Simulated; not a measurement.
# C3H2N at 3 levels of theory: results, times and hardware

C3H2N (SMILES [C-]#[N+][C-]=C) has 6 atoms, and is taken here with a charge of −1 and with spin multiplicity 1. A run at the CCSD(T)/def2-SVPD level (96 basis functions) needed 16 s, on 1 thread of an Intel Xeon at 2.5 GHz (Skylake/Cascade Lake). Every run below took under a minute.

Neighbour distances: C–N 1.18 to 1.38 Å, C–C 1.35 Å, C–H 1.10 to 1.11 Å. Single points, computed with an electronic-structure code. Hardware for each run: 1 thread of an Intel Xeon at 2.5 GHz (Skylake/Cascade Lake).
- MP2 (def2-TZVPPD, 182 functions; 4 frozen orbitals): 11 s; energy −169.84107 hartree, correlation energy −0.66436 hartree
- CCSD(T) (def2-SVPD, 96 functions; 4 frozen orbitals): 16 s; energy −169.60667 hartree, correlation energy −0.62010 hartree

No cost ratio is given, since the runs differ in settings.

Another geometry was used too. Neighbour distances: C–N 1.19 to 1.35 Å, C–C 1.33 Å, C–H 1.09 to 1.11 Å. Single point, computed with an electronic-structure code. Settings: def2-SVPD (96 functions); no search from other starts. r²SCAN-D4 took 3.3 s on 1 thread of an Intel Xeon at 2.5 GHz (Skylake/Cascade Lake). Result: energy −169.95964 hartree.

The CCSD(T)/def2-SVPD run was launched with `dft run input.yaml --threads 1 --pin off --max-ram 2610MiB --events-out events.jsonl --progress --plain --runs-dir runs`.

Each time is the wall time of a single run on a host shared with other jobs, which makes it rough. The program was a development build of December 2026, and later builds may differ in speed. Unless noted, its times include a search for a lower state from other starts. The results hold for the settings shown, and need not be converged.
